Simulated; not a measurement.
How long does PBE0 take for SiSbH5?

SiSbH5 has 7 atoms, and is taken here as neutral and with spin multiplicity 3, which need not be its ground state. A run at the PBE0-D4/def2-TZVP level (117 basis functions) needed 2.8 s, on 4 threads of an Intel Xeon at 2.7 GHz. Every run below took under ten seconds.

Neighbour distances: Si–Sb 2.58 Å, Sb–H 1.71 Å, Si–H 1.48 to 1.49 Å. Single points, run with an electronic-structure code. Settings: def2-TZVP (117 functions); unrestricted; no search from other starts; core potential. Each one ran with 4 threads of an Intel Xeon at 2.7 GHz.

Method     Energy (hartree)  Wall time  Notes
PBE-D4     −532.41262        1.9 s      started from an earlier run
r²SCAN-D4  −532.63740        3.3 s      started from an earlier run
PBE0-D4    −532.45541        2.8 s

No ratio to PBE-D4 is drawn for r²SCAN-D4 or PBE0-D4, because of different settings or a start from an earlier run.

The PBE0-D4 run was launched with:
    dft run in.yaml --threads 4 --pin off --events-out ev --progress --plain --max-ram 3916MiB

Times are wall-clock times, each measured once on a shared host, where other jobs can slow it. The times of the program are those of a development build of December 2026. Results belong to these settings; their convergence is not shown here.
